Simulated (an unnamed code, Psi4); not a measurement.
# HF2 at 14 levels of theory: results, times and hardware

HF2 has 3 atoms, and is taken here with a charge of −1 and with spin multiplicity 3, which need not be its ground state.

No bond of normal length joins F, H and F, which come within 1.14 Å. Single points, computed with the unnamed code. Settings: STO-3G (11 functions); unrestricted. Hardware for each run: 1 thread of an Arm Neoverse V1.

| Method | Energy (hartree) | Correlation energy (hartree) | Wall time | Notes |
| --- | --- | --- | --- | --- |
| PBE | −196.40679 | – | 1.9 s |  |
| SVWN5 | −195.25770 | – | 1.2 s |  |
| r²SCAN | −196.56604 | – | 4.8 s |  |
| HF | −195.90092 | – | 0.06 s |  |
| B3LYP | −196.60614 | – | 0.85 s |  |
| HSE06 | −196.45264 | – | 1.1 s |  |
| ωB97M-V | −196.60611 | – | 10 s |  |
| B2PLYP | −196.38890 | – | 0.81 s | 2 frozen orbitals |
| MP2 | −195.90222 | −0.00130 | 0.06 s | 2 frozen orbitals |
| RPA@PBE | −195.96103 | −0.06969 | 3.3 s | 2 frozen orbitals |
| full CI | −195.90285 | – | 0.06 s | 2 frozen orbitals |

No ratio to PBE is drawn for the higher levels, because of searches for a lower state.

The geometry is the same as above. Single points, run with Psi4 1.11. Settings: cc-pVTZ (74 functions); unrestricted. Each one ran with 1 thread of an Intel Xeon 6975P-C (Granite Rapids).

| Method | Energy (hartree) | Notes |
| --- | --- | --- |
| revPBE | −200.00288 |  |
| M06-L | −200.00478 | also forces |
| PBE0 | −199.85561 | also forces |
| B2PLYP | −199.92964 | 2 frozen orbitals; density fitting for correlation |

The highest filled level lies above zero in at least one run, where the extra charge is then held only by the finite basis.

The B2PLYP/cc-pVTZ run was launched with `python job.py`.

Each time is the wall time of a single run on a host shared with other jobs, which makes it rough. The unnamed code was a development build of December 2026, and later builds may differ in speed. Unless noted, its times include a search for a lower state from other starts. The results hold for the settings shown, and need not be converged.
